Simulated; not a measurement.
Al15SiN16 at 4 levels of theory: results, times and hardware

The system is a supercell of composition Al15SiN16. A run at the HSE06 level (32 atoms, 1×1×1 shifted k mesh) needed 27 s, on one NVIDIA H100 GPU and 2 threads of an AMD EPYC 7R13 (Zen 3), building on an earlier run.

Cell: 32 atoms, edges of 6.260, 6.260 and 10.035 Å, angles of 90°, 90° and 120°, 10.64 Å³ per atom. Single points with forces, computed with an electronic-structure code. Settings: a 1×1×1 shifted k mesh; spin-polarised; total moment held. Each run used one NVIDIA H100 GPU and 2 threads of an AMD EPYC 7R13 (Zen 3).

Method  Basis                         Gap (eV)  Largest force (eV/Å)  Net moment (μB)  Wall time  Notes
LDA     PAW (an earlier set), 420 eV  0.48      0.141                 1.00             2.5 s
PBE     PAW (an earlier set), 550 eV  0.88      0.007                 1.00             1.9 s
r²SCAN  PAW (an earlier set), 500 eV  1.30      0.230                 1.00             2.8 s
HSE06   PAW (an earlier set), 420 eV  1.68      0.240                 1.00             27 s       started from an earlier run; also populations, field gradients and analysis of states

No ratio to PBE is drawn for r²SCAN or HSE06, since the runs differ in settings. The gap is 1.20 eV wider with HSE06 than with LDA. At one k point in this cell, the results of HSE06 may be off.

Times are wall-clock times, each measured once on a shared host, where other jobs can slow it. Other jobs may have used the GPU too. The program was a development build of December 2026, and later builds may differ in speed. With spin, its times can include a search for a lower state. Gaps lie between the cell's highest filled and lowest empty level on the k mesh. The 1×1×1 mesh is coarse, and a denser one would cost more. Results belong to these settings; their convergence is not shown here.
